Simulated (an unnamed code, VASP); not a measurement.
# What HSE06 cost for Ba4S4

The system is a slab of composition Ba4S4. A run at the HSE06 level (8 atoms, 4×4×1 k mesh) needed 25 s in the unnamed code, on one NVIDIA H100 GPU and 2 threads of an AMD EPYC 7R13 (Zen 3).

Cell: 8 atoms, edges of 4.477, 4.477 and 22.498 Å, angles of 90°. Single point with forces, populations and analysis of states, computed with the unnamed code. Settings: plane waves to 420 eV with PAW; a 4×4×1 k mesh; no spin polarisation. HSE06 took 25 s on one NVIDIA H100 GPU and 2 threads of an AMD EPYC 7R13 (Zen 3). Result: gap 3.02 eV, largest force 0.141 eV/Å.

The cell is the same as above. Single point with forces and stress, run with VASP 6.6.1. Settings: plane waves to 520 eV with PAW (Ba_sv, S); a 6×6×1 k mesh; no spin polarisation; PBEsol. Result: gap 1.89 eV, largest force 0.071 eV/Å.

The HSE06 run was launched with `dft run in.yaml --threads 2 --pin off --max-ram 20900MiB --runs-dir r --events-out ev --progress --plain --backend cuda --devices 0, --max-vram 18GiB`.

Each time is the wall time of a single run on a shared host, where other jobs can slow it. Other jobs may have used the GPU too. The unnamed code was a development build of December 2026, and later builds may differ in speed. Gaps lie between the cell's highest filled and lowest empty level on the k mesh. Results belong to these settings; their convergence is not shown here.
